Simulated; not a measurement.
# ZnSi2H4: results and run times by method

ZnSi2H4 (SMILES [SiH2]1[SiH2][Zn]1) has 7 atoms, and is taken here as neutral and with spin multiplicity 1. A run at the CCSD(T)/def2-TZVP level (146 basis functions) needed 23 s, on 1 thread of an AMD EPYC 9R45 (Zen 5). Every run below took under a minute.

Neighbour distances: Zn–Si 2.34 Å, Si–Si 2.46 Å, Si–H 1.50 Å. Single points, computed with an electronic-structure code. Each run used 1 thread of an AMD EPYC 9R45 (Zen 5).

| Method | Basis | Energy (hartree) | Correlation energy (hartree) | HOMO–LUMO gap (eV) | Dipole (D) | Wall time | Notes |
| --- | --- | --- | --- | --- | --- | --- | --- |
| PBE0 | def2-TZVPD (173 functions) | −2360.23066 | – | 3.10 | 1.88 | 4.8 s | also forces |
| CCSD(T) | def2-TZVP (146 functions) | −2358.81499 | −0.89658 | – | – | 23 s | 15 frozen orbitals |

No ratio is drawn from the two times, since the runs differ in settings.

Another geometry was used too. Neighbour distances: Zn–Si 2.70 Å, Si–Si 2.28 Å, Si–H 1.49 Å. Single point, computed with an electronic-structure code. Settings: def2-SVP (87 functions); no search from other starts. r²SCAN-D4 took 1.1 s on 1 thread of an AMD EPYC 9R45 (Zen 5). Result: energy −2360.17962 hartree, HOMO–LUMO gap 1.72 eV.

The CCSD(T)/def2-TZVP run was launched with `dft run input.yaml --threads 1 --pin off --max-ram 2610MiB --events-out events.jsonl --progress --plain --runs-dir runs`.

Times are wall-clock times, each measured once on a host shared with other jobs, which makes it rough. The program was a development build of December 2026, and later builds may differ in speed. Unless noted, its times include a search for a lower state from other starts. The results hold for the settings shown, and need not be converged.
